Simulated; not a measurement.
# ZrH3 at 2 levels of theory: results, times and hardware

The system is a crystal of composition ZrH3. A relaxation of cell and atoms at the r²SCAN level (8 atoms, 6×6×4 k mesh) took 17 s, on 1 thread of a virtual AMD Turin (Zen 5). Every run below took under a minute.

Starting cell: 8 atoms, space group P6_3/mmc, edges of 3.516, 3.516 and 6.143 Å, angles of 90°, 90° and 120°, 8.22 Å³ per atom. Relaxations of cell and atoms, computed with an electronic-structure code. Settings: a 6×6×4 k mesh; no spin polarisation.
- PBE (plane waves to 420 eV with PAW): 8.9 s on 1 thread of an Arm Neoverse V2; relaxed volume 7.65 Å³/atom, no gap
- r²SCAN (plane waves to 500 eV with PAW): 17 s on 1 thread of a virtual AMD Turin (Zen 5); relaxed volume 7.61 Å³/atom, no gap

No cost ratio is given, since the runs differ in hardware and settings.

The r²SCAN run was launched with `dft run input.yaml --threads 1 --pin off --max-ram 3072MiB --backend cpu --events-out ev --progress --plain --runs-dir out`.

Each time is the wall time of a single run on a shared host, where other jobs can slow it. The program was a development build of December 2026, and later builds may differ in speed. The results hold for the settings shown, and need not be converged.
